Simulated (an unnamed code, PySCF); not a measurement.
# What r²SCAN and CCSD(T) cost for CH11FSi4

CH11FSi4 (SMILES F[SiH2]C[SiH]([SiH3])[SiH3]) has 17 atoms, and is taken here as neutral and with spin multiplicity 1. A run at the CCSD(T)/def2-SVP level (155 basis functions) finished in 23 s in the unnamed code, on 4 threads of an Arm Neoverse V2.

Neighbour distances include: Si–Si 2.35 Å, Si–F 1.64 Å, Si–C 1.86 to 1.90 Å, Si–H 1.49 to 1.50 Å. Single points, run with the unnamed code. Each one ran with 4 threads of an Arm Neoverse V2.

| Method | Basis | Energy (hartree) | Correlation energy (hartree) | Wall time | Notes |
| --- | --- | --- | --- | --- | --- |
| MP2 | def2-TZVPP (384 functions) | −1300.54712 | −0.93205 | 11 s | 22 frozen orbitals |
| CCSD(T) | def2-SVP (155 functions) | −1299.87622 | −0.84703 | 23 s | 22 frozen orbitals |

No cost ratio is given, since the runs differ in settings.

Another geometry was used too. Neighbour distances include: Si–Si 2.32 Å, Si–F 1.62 Å, Si–C 1.89 to 1.93 Å, Si–H 1.46 to 1.49 Å. NMR calculation with field gradients, run with PySCF 2.14.0 (with in-house routines). Settings: pcSseg-1 (185 functions); density fitting; PBE0. Result: mean C shielding 189.0 ppm, mean H shielding 28.36 ppm, HOMO–LUMO gap 7.73 eV.

Another geometry was used too. Neighbour distances include: Si–Si 2.32 to 2.33 Å, Si–F 1.61 Å, Si–C 1.89 to 1.93 Å, Si–H 1.46 to 1.48 Å. Single point, run with the unnamed code. Settings: def2-SVP (155 functions); no search from other starts. r²SCAN-D4 took 2.1 s on 4 threads of an Arm Neoverse V2. Result: energy −1301.94183 hartree.

The CCSD(T)/def2-SVP run was launched with `dft run input.yaml --threads 4 --pin off --max-ram 7830MiB --events-out events.jsonl --progress --plain --runs-dir runs`.

Times are wall-clock times, each measured once on a host shared with other jobs, which makes it rough. The unnamed code was a development build of December 2026, and later builds may differ in speed. Unless noted, its times include a search for a lower state from other starts. Results belong to these settings; their convergence is not shown here.
